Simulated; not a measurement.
# How long does r²SCAN take for CH3CuOS?

CH3CuOS has 7 atoms, and is taken here as neutral and with spin multiplicity 1. A run at the r²SCAN-D4/def2-SVP level (92 basis functions) finished in 1.2 s, on 2 threads of an Intel Xeon 6975P-C (Granite Rapids). Every run below took under ten seconds.

Neighbour distances include: Cu–S 2.19 Å, Cu–C 2.00 Å, C–S 1.68 Å, C–O 1.33 Å. Single points, run with an electronic-structure code. Each one ran with 2 threads of an Intel Xeon 6975P-C (Granite Rapids).

| Method | Basis | Energy (hartree) | HOMO–LUMO gap (eV) | Wall time | Notes |
| --- | --- | --- | --- | --- | --- |
| r²SCAN-D4 | def2-SVP (92 functions) | −2153.27944 | 2.67 | 1.2 s | no search from other starts |
| HF | STO-3G (40 functions) | −2126.43068 | – | 1.1 s |  |

No cost ratio is given, since the runs differ in settings.

The r²SCAN-D4/def2-SVP run was launched with `dft run input.yaml --threads 2 --pin off --max-ram 4350MiB --events-out events.jsonl --progress --plain --runs-dir runs`.

Times are wall-clock times, each measured once on a host shared with other jobs, which makes it rough. The program was a development build of December 2026, and later builds may differ in speed. Unless noted, its times include a search for a lower state from other starts. The results hold for the settings shown, and need not be converged.
